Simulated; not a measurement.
# How long does CCSD(T) take for C2H7BFNSi?

C2H7BFNSi (SMILES BC=C[SiH](N)F) has 13 atoms, and is taken here as neutral and with spin multiplicity 1. A run at the CCSD(T)/def2-TZVPP level (295 basis functions) took 15 min, on 4 threads of an Arm Neoverse V1.

Neighbour distances include: Si–F 1.61 Å, Si–N 1.70 Å, Si–C 1.87 Å, C–C 1.35 Å. Single points, run with an electronic-structure code. Hardware for each run: 4 threads of an Arm Neoverse V1.

| Method | Basis | Energy (hartree) | Correlation energy (hartree) | HOMO–LUMO gap (eV) | Dipole (D) | Wall time | Notes |
| --- | --- | --- | --- | --- | --- | --- | --- |
| PBE-D4 | def2-TZVPP (295 functions) | −549.07808 | – | 3.27 | 2.75 | 3.2 s | also forces |
| r²SCAN-D4 | def2-TZVPP (295 functions) | −549.37729 | – | 3.78 | 2.68 | 6.0 s | also forces |
| PBE0-D4 | def2-TZVPP (295 functions) | −549.12908 | – | 5.64 | – | 3.8 s |  |
| ωB97M-V | def2-TZVPP (295 functions) | −549.42224 | – | 10.03 | 2.56 | 15 s | also forces |
| ωB97X-V | def2-TZVPP (295 functions) | −549.41576 | – | 10.27 | – | 10 s |  |
| B2PLYP | def2-TZVPP (295 functions) | −549.22823 | – | – | – | 8.0 s | 10 frozen orbitals |
| MP2 | def2-QZVPP (565 functions) | −548.60812 | −1.07471 | – | – | 36 s | 10 frozen orbitals |
| CCSD(T) | def2-TZVPP (295 functions) | −548.59724 | −1.08557 | – | – | 15 min | 10 frozen orbitals |

With matching settings and hardware, r²SCAN-D4/def2-TZVPP took about 1.9 times as long as PBE-D4/def2-TZVPP, and ωB97M-V/def2-TZVPP about 4.5 times. No ratio to PBE-D4/def2-TZVPP is drawn for the other higher levels, since the runs differ in settings.

The CCSD(T)/def2-TZVPP run was launched with `dft run in.yaml --threads 4 --pin off --events-out ev --progress --plain --max-ram 10444MiB`.

Each time is the wall time of a single run on a shared host, where other jobs can slow it. The program was a development build of December 2026, and later builds may differ in speed. Unless noted, its times include a search for a lower state from other starts. The results hold for the settings shown, and need not be converged.
